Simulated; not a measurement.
The cost of calculations on CHFGaOS

CHFGaOS (SMILES O=C=[S+][GaH][F]) has 6 atoms, and is taken here with a charge of +1 and with spin multiplicity 1. A run at the r²SCAN-D4/def2-SVP level (97 basis functions) needed 1.3 s, on 1 thread of an AMD EPYC 9R45 (Zen 5). Every run below took under ten seconds.

Neighbour distances include: Ga–S 2.50 Å, Ga–F 1.72 Å, C–S 1.59 Å, C–O 1.13 Å. Single points, run with an electronic-structure code. Hardware for each run: 1 thread of an AMD EPYC 9R45 (Zen 5).

Method     Basis                    Energy (hartree)  HOMO–LUMO gap (eV)  Wall time  Notes
r²SCAN-D4  def2-SVP (97 functions)  −2535.91438       5.29                1.3 s      no search from other starts
HF         STO-3G (43 functions)    −2503.74632       –                   0.22 s

No cost ratio is given, since the runs differ in settings.

The r²SCAN-D4/def2-SVP run was launched with:
    dft run input.yaml --threads 1 --pin off --max-ram 2610MiB --events-out events.jsonl --progress --plain --runs-dir runs

Times are wall-clock times, each measured once on a host shared with other jobs, which makes it rough. The times of the program are those of a development build of December 2026. Unless noted, its times include a search for a lower state from other starts. Results belong to these settings; their convergence is not shown here.
